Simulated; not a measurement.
# What HF and r²SCAN cost for SnSiH4F

SnSiH4F has 7 atoms, and is taken here with a charge of −1 and with spin multiplicity 1. A run at the r²SCAN-D4/def2-SVPD level (111 basis functions) finished in 1.1 s, on 2 threads of an Intel Xeon 6975P-C (Granite Rapids). Every run below took under ten seconds.

Neighbour distances: Sn–Si 2.59 Å, Sn–F 2.25 Å, Si–H 1.52 Å. No bond of normal length joins SnSiHF, H, H and H, which come within 0.78 Å. Single points, computed with an electronic-structure code. Hardware for each run: 2 threads of an Intel Xeon 6975P-C (Granite Rapids).

| Method | Basis | Energy (hartree) | HOMO–LUMO gap (eV) | Wall time | Notes |
| --- | --- | --- | --- | --- | --- |
| r²SCAN-D4 | def2-SVPD (111 functions) | −605.84880 | 1.11 | 1.1 s | no search from other starts; core potential |
| HF | STO-3G (45 functions) | −6348.86427 | – | 0.30 s |  |

No cost ratio is given, since the runs differ in settings.

The r²SCAN-D4/def2-SVPD run was launched with `dft run input.yaml --threads 2 --pin off --max-ram 4350MiB --events-out events.jsonl --progress --plain --runs-dir runs`.

Times are wall-clock times, each measured once on a shared host, where other jobs can slow it. The program was a development build of December 2026, and later builds may differ in speed. Unless noted, its times include a search for a lower state from other starts. Results belong to these settings; their convergence is not shown here.
